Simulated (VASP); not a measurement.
# How long does r²SCAN take for HoCd?

The system is a crystal of composition HoCd. A run at the r²SCAN level (2 atoms, 12×12×12 k mesh) took 40 min in VASP, with 1 MPI rank on an Intel Xeon Platinum 8259CL (Cascade Lake).

Cell: 2 atoms, space group Pm-3m, edges of 3.705 Å, angles of 90°, 25.43 Å³ per atom. Single points with populations, run with VASP 6.6.1. Settings: spin-polarised.
- PBE (plane waves to 600 eV with PAW (Cd, Ho); 10×10×10 mesh): 2.4 min with 1 MPI rank on an Intel Xeon Platinum 8488C (Sapphire Rapids); no gap, pressure 3.8 GPa, net moment 3.44 μB
- r²SCAN (plane waves to 900 eV with PAW (Cd, Ho); 12×12×12 mesh): 40 min with 1 MPI rank on an Intel Xeon Platinum 8259CL (Cascade Lake); no gap, pressure 3.0 GPa, net moment 3.57 μB

No cost ratio is given, since the runs differ in hardware and settings.

The r²SCAN run was launched with `mpirun -np 1 vasp_std > vasp.out`.

Each time is the wall time of a single run on a host shared with other jobs, which makes it rough. Some runs may not have reached the lowest state. Results belong to these settings; their convergence is not shown here.
